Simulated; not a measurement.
# How long does PBE0 take for C4H3ClNP?

C4H3ClNP (SMILES Clc1cpccn1) has 10 atoms, and is taken here as neutral and with spin multiplicity 3, which need not be its ground state. A run at the PBE0/def2-SVPD level (175 basis functions) needed 80 s, on 2 threads of an Intel Xeon at 2.7 GHz. Every run below took under five minutes.

Neighbour distances include: C–Cl 1.74 Å, C–P 1.73 Å, C–N 1.31 to 1.33 Å, C–C 1.39 to 1.40 Å. Single point, computed with an electronic-structure code. Settings: def2-SVPD (175 functions); unrestricted. PBE0 took 80 s on 2 threads of an Intel Xeon at 2.7 GHz. Result: energy −1009.48095 hartree.

Another geometry was used too. Neighbour distances include: C–Cl 1.73 Å, C–P 1.73 to 1.74 Å, C–N 1.31 to 1.32 Å, C–C 1.38 Å. Single point, run with an electronic-structure code. Settings: def2-SVP (121 functions); unrestricted; no search from other starts. r²SCAN-D4 took 7.5 s on 2 threads of an Intel Xeon at 2.7 GHz. Result: energy −1009.82056 hartree.

The PBE0/def2-SVPD run was launched with `dft run input.yaml --threads 2 --pin off --max-ram 4350MiB --events-out events.jsonl --progress --plain --runs-dir runs`.

Each time is the wall time of a single run on a shared host, where other jobs can slow it. The times of the program are those of a development build of December 2026. Unless noted, its times include a search for a lower state from other starts. Results belong to these settings; their convergence is not shown here.
